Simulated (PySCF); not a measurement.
# What ωB97X and TPSSh cost for NpSeO

NpSeO has 3 atoms, and is taken here with a charge of +2 and with spin multiplicity 2. A run at the TPSSh level (133 basis functions) finished in 11 s in PySCF, on 4 threads of an Arm Neoverse V1, building on an earlier run. Every run below took under a minute.

Neighbour distances: Np–Se 3.11 Å, Np–O 1.73 Å. Single points with forces, run with PySCF 2.14.0. Settings: Np Stuttgart RSC 1997 with ECP60, O def2-SVP, Se def2-SVP (133 functions); unrestricted; density fitting; started from an earlier run. Hardware for each run: 4 threads of an Arm Neoverse V1.
- TPSSh: 11 s; energy −2989.90177 hartree
- ωB97X: 14 s; energy −2990.09402 hartree

No ratio is drawn from the two times, because of a start from an earlier run. ⟨S²⟩ of the unrestricted determinant reaches 2.80, against 0.75 for a pure spin state.

The TPSSh run was launched with `OMP_NUM_THREADS=4 python run.py`.

Times are wall-clock times, each measured once on a host shared with other jobs, which makes it rough. Results belong to these settings; their convergence is not shown here.
